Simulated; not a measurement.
# The cost of calculations on CAlOZn

CAlOZn has 4 atoms, and is taken here as neutral and with spin multiplicity 2. A run at the r²SCAN-D4/def2-SVP level (77 basis functions) needed 8.7 s, on 1 thread of an Arm Neoverse V1.

Neighbour distances include: Zn–Al 2.56 Å, Zn–O 2.32 Å, Al–O 1.98 Å, Al–C 2.00 Å. Single points, computed with an electronic-structure code. Settings: unrestricted. Hardware for each run: 1 thread of an Arm Neoverse V1.

| Method | Basis | Energy (hartree) | Wall time | Notes |
| --- | --- | --- | --- | --- |
| r²SCAN-D4 | def2-SVP (77 functions) | −2134.51892 | 8.7 s | no search from other starts |
| HF | STO-3G (37 functions) | −2107.61000 | 16 s |  |

No cost ratio is given, since the runs differ in settings. ⟨S²⟩ of the unrestricted determinant reaches 2.60, against 0.75 for a pure spin state.

The r²SCAN-D4/def2-SVP run was launched with `dft run input.yaml --threads 1 --pin off --max-ram 2610MiB --events-out events.jsonl --progress --plain --runs-dir runs`.

Times are wall-clock times, each measured once on a shared host, where other jobs can slow it. The program was a development build of December 2026, and later builds may differ in speed. Unless noted, its times include a search for a lower state from other starts. The results hold for the settings shown, and need not be converged.
